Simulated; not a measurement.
# C12H8ClI: results and run times by method

C12H8ClI has 22 atoms, and is taken here with a charge of −1 and with spin multiplicity 2. A run at the PBE0-D4/def2-TZVP level (507 basis functions) needed 70 s, on 4 threads of an Arm Neoverse V1, building on an earlier run. Every run below took under five minutes.

Neighbour distances: C–Cl 1.76 Å, C–C 1.39 to 1.49 Å, C–H 1.09 to 1.10 Å. No bond of normal length joins C12H8Cl and I, which come within 2.95 Å. Single points, run with an electronic-structure code. Settings: def2-TZVP (507 functions); unrestricted; no search from other starts; core potential; started from an earlier run. Each one ran with 4 threads of an Arm Neoverse V1.
- PBE-D4: 26 s; energy −1219.44348 hartree
- PBE0-D4: 70 s; energy −1219.53711 hartree

No cost ratio is given, because of a start from an earlier run.

The PBE0-D4 run was launched with `dft run in.yaml --threads 4 --pin off --events-out ev --progress --plain --max-ram 9574MiB`.

Each time is the wall time of a single run on a host shared with other jobs, which makes it rough. The times of the program are those of a development build of December 2026. Results belong to these settings; their convergence is not shown here.
